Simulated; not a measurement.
# Timings for CsSn2Br5: PBE, HSE06 and more

The system is a crystal of composition CsSn2Br5. A run at the HSE06 level (16 atoms, 4×4×4 k mesh) finished in 7.2 min, on one NVIDIA H100 GPU and 2 threads of an AMD EPYC 7R13 (Zen 3). Every run below took under ten minutes.

Cell: 16 atoms, space group I4/mcm, edges of 9.901 Å, angles of 128.7°, 128.7° and 75.5°, 35.97 Å³ per atom. Single points with forces, stress and bands on a path, run with an electronic-structure code. Settings: a 4×4×4 k mesh; no spin polarisation. Hardware for each run: one NVIDIA H100 GPU and 2 threads of an AMD EPYC 7R13 (Zen 3).

| Method | Basis | Gap (eV) | Pressure (GPa) | Largest force (eV/Å) | Wall time |
| --- | --- | --- | --- | --- | --- |
| PBE | PAW, 420 eV | 2.40 | 0.8 | 0.217 | 11 s |
| r²SCAN | PAW, 500 eV | 2.70 | 0.0 | 0.002 | 15 s |
| HSE06 | PAW, 420 eV | 3.17 | 0.2 | 0.057 | 7.2 min |
| PBE0 | PAW, 420 eV | 3.85 | 0.1 | 0.063 | 7.6 min |

No ratio to PBE is drawn for r²SCAN, HSE06 or PBE0, since the runs differ in settings. The gap is 0.77 eV wider with HSE06 than with PBE.

Starting cell: 16 atoms, space group I4/mcm, edges of 10.123 Å, angles of 129.6°, 129.6° and 74°, 37.51 Å³ per atom. Relaxation of cell and atoms, computed with an electronic-structure code. Settings: plane waves to 500 eV with PAW; a 4×4×4 k mesh; no spin polarisation. r²SCAN took 32 s on one NVIDIA H100 GPU and 2 threads of an AMD EPYC 7R13 (Zen 3). Result: relaxed volume 35.97 Å³/atom, gap 2.70 eV.

Times are wall-clock times, each measured once on a shared host, where other jobs can slow it. Other jobs may have used the GPU too. The program was a development build of December 2026, and later builds may differ in speed. Gaps are read on the k mesh, which can miss the band edges. Results belong to these settings; their convergence is not shown here.
